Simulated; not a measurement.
What PBE and r²SCAN cost for ZrH2Cl4

The system is a crystal of composition ZrH2Cl4. A run at the r²SCAN level (7 atoms, 8×8×8 k mesh) needed 60 s, on 1 thread of an Arm Neoverse V2. Every run below took under five minutes.

Cell: 7 atoms, space group Immm, edges of 7.592 Å, angles of 151°, 101.7° and 85.6°, 29.04 Å³ per atom. Single points with forces and stress, computed with an electronic-structure code. Settings: an 8×8×8 k mesh; no spin polarisation. Each one ran with 1 thread of an Arm Neoverse V2.

Method  Basis        Gap (eV)  Pressure (GPa)  Largest force (eV/Å)  Wall time  Notes
PBE     PAW, 420 eV  2.12      0.0             0.001                 2.7 min    also bands on a path, DOS, Bader charges, populations and fields on a grid
r²SCAN  PAW, 500 eV  2.50      −0.6            0.279                 60 s

No cost ratio is given, since the runs differ in settings.

The r²SCAN run was launched with:
    dft run input.yaml --threads 1 --pin off --max-ram 2560MiB --backend cpu --events-out ev --progress --plain --runs-dir out

Times are wall-clock times, each measured once on a host shared with other jobs, which makes it rough. The program was a development build of December 2026, and later builds may differ in speed. Gaps are read on the k mesh, which can miss the band edges. The results hold for the settings shown, and need not be converged.
